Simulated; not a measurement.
# Timings for GeBr3: PBE, PBE0 and more

GeBr3 has 4 atoms, and is taken here with a charge of −1 and with spin multiplicity 3, which need not be its ground state. A run at the PBE0-D4/def2-TZVPD level (225 basis functions) needed 40 s, on 4 threads of an Arm Neoverse N1.

Neighbour distances: Ge–Br 2.48 Å. Single points, computed with an electronic-structure code. Settings: def2-TZVPD (225 functions); unrestricted; no search from other starts. Hardware for each run: 4 threads of an Arm Neoverse N1.

| Method | Energy (hartree) | Wall time | Notes |
| --- | --- | --- | --- |
| PBE-D4 | −9798.12459 | 13 s | started from an earlier run |
| r²SCAN-D4 | −9799.53174 | 69 s | started from an earlier run |
| PBE0-D4 | −9798.43234 | 40 s |  |

No ratio to PBE-D4 is drawn for r²SCAN-D4 or PBE0-D4, because of different settings or a start from an earlier run. The highest filled level lies above zero in at least one run, where the extra charge is then held only by the finite basis.

The PBE0-D4 run was launched with `dft run in.yaml --threads 4 --pin off --events-out ev --progress --plain --max-ram 3916MiB`.

Each time is the wall time of a single run on a host shared with other jobs, which makes it rough. The program was a development build of December 2026, and later builds may differ in speed. Results belong to these settings; their convergence is not shown here.
